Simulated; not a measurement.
# EuNi: results and run times by method

The system is a crystal of composition EuNi. A run at the HSE06 level (2 atoms, 6×6×6 k mesh) needed 3.4 min, on 2 threads of an Arm Neoverse V1, building on an earlier run.

Cell: 2 atoms, space group Pm-3m, edges of 3.559 Å, angles of 90°, 22.54 Å³ per atom. Single points with forces, stress and populations, run with an electronic-structure code. Settings: plane waves to 420 eV with PAW. Each one ran with 2 threads of an Arm Neoverse V1.

| Method | k mesh | Gap (eV) | Pressure (GPa) | Net moment (μB) | Wall time | Notes |
| --- | --- | --- | --- | --- | --- | --- |
| PBE+U | 8×8×8 | none | −4.2 | – | 4.8 s | U = 6 eV on Eu; no spin polarisation |
| HSE06 | 6×6×6 | none | 2.4 | 6.73 | 3.4 min | spin-polarised; started from an earlier run; also fields on a grid |

No cost ratio is given, since the runs differ in settings.

The HSE06 run was launched with `dft run input.yaml --threads 2 --pin off --max-ram 2662MiB --backend cpu --events-out ev --progress --plain --runs-dir out`.

Times are wall-clock times, each measured once on a shared host, where other jobs can slow it. The times of the program are those of a development build of December 2026. With spin, its times can include a search for a lower state. Results belong to these settings; their convergence is not shown here.
